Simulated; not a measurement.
# How long does r²SCAN take for CoP2?

The system is a crystal of composition CoP2. A run at the r²SCAN level (3 atoms, 14×14×14 k mesh) finished in 10 s, on 1 thread of an Intel Xeon 6975P-C (Granite Rapids).

Starting cell: 3 atoms, space group I4/mmm, edges of 3.834 Å, angles of 118.1°, 118.1° and 93.2°, 13.63 Å³ per atom. Relaxation of cell and atoms, run with an electronic-structure code. Further output: populations. Settings: plane waves to 420 eV with PAW; a 7×7×7 k mesh; spin-polarised. PBE took 9.5 s on 1 thread of an Intel Xeon 6975P-C (Granite Rapids). Result: relaxed volume 13.28 Å³/atom, no gap.

Another cell: 3 atoms, space group Fm-3m, edges of 3.832 Å, angles of 120°, 120° and 90°, 13.27 Å³ per atom. Single point with forces and stress, computed with an electronic-structure code. Settings: plane waves to 500 eV with PAW; a 14×14×14 k mesh; no spin polarisation. r²SCAN took 10 s on 1 thread of an Intel Xeon 6975P-C (Granite Rapids). Result: no gap, pressure −2.6 GPa.

The r²SCAN run was launched with `dft run input.yaml --threads 1 --pin off --max-ram 2560MiB --backend cpu --events-out ev --progress --plain --runs-dir out`.

Times are wall-clock times, each measured once on a host shared with other jobs, which makes it rough. The program was a development build of December 2026, and later builds may differ in speed. Some runs may not have reached the lowest state. The results hold for the settings shown, and need not be converged.
